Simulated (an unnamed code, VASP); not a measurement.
# Timings for Al16GeN14: PBE, HSE06 and more

The system is a supercell of composition Al16GeN14 with a charge of +2 per cell. A run at the HSE06 level (31 atoms, 1×1×1 shifted k mesh) took 32 s in the unnamed code, on 8 threads of an Intel Xeon Platinum 8488C (Sapphire Rapids), building on an earlier run.

Cell: 31 atoms, edges of 6.260, 6.260 and 10.035 Å, angles of 90°, 90° and 120°, 10.98 Å³ per atom. Single points with forces, run with the unnamed code. Settings: a 1×1×1 shifted k mesh; spin-polarised; total moment held. Each run used 8 threads of an Intel Xeon Platinum 8488C (Sapphire Rapids).
- PBE (plane waves to 550 eV with PAW (an earlier set)): 6.3 s; gap 0.57 eV, largest force 0.019 eV/Å, net moment 2.00 μB
- r²SCAN (plane waves to 500 eV with PAW (an earlier set)): 8.1 s; gap 1.05 eV, largest force 0.281 eV/Å, net moment 2.00 μB
- HSE06 (plane waves to 420 eV with PAW (an earlier set); started from an earlier run; also populations, field gradients and analysis of states): 32 s; gap 1.52 eV, largest force 0.324 eV/Å, net moment 2.00 μB

No ratio to PBE is drawn for r²SCAN or HSE06, since the runs differ in settings. At one k point in this cell, the results of HSE06 may be off.

Cell: 31 atoms, edges of 6.260, 6.260 and 10.035 Å, angles of 90°, 90° and 120°, 10.98 Å³ per atom. Its atoms' positions may differ from those above. Single points with forces and stress, run with VASP 6.6.1. Settings: a 1×1×1 shifted k mesh; no spin polarisation; symmetry off. Each one ran with 1 MPI rank on an AMD EPYC (Zen 5).
- PBE (plane waves to 520 eV with PAW (Al, Ge_d, N); also fields on a grid): largest force 0.036 eV/Å
- r²SCAN (plane waves to 580 eV with PAW (Al, Ge_d, N)): largest force 0.257 eV/Å
- HSE06 (plane waves to 520 eV with PAW (Al, Ge_d, N); PRECFOCK = Fast): largest force 0.285 eV/Å

The runs of r²SCAN and HSE06 include a first step with PBE.

The HSE06 (unnamed code) run was launched with `dft run input.yaml --threads 8 --pin off --max-ram 19783MiB --backend cpu --events-out ev --progress --plain --runs-dir out`.

Each time is the wall time of a single run on a shared host, where other jobs can slow it. The times of the unnamed code are those of a development build of December 2026. With spin, its times can include a search for a lower state. Gaps lie between the cell's highest filled and lowest empty level on the k mesh. The 1×1×1 mesh is coarse, and a denser one would cost more. The results hold for the settings shown, and need not be converged.
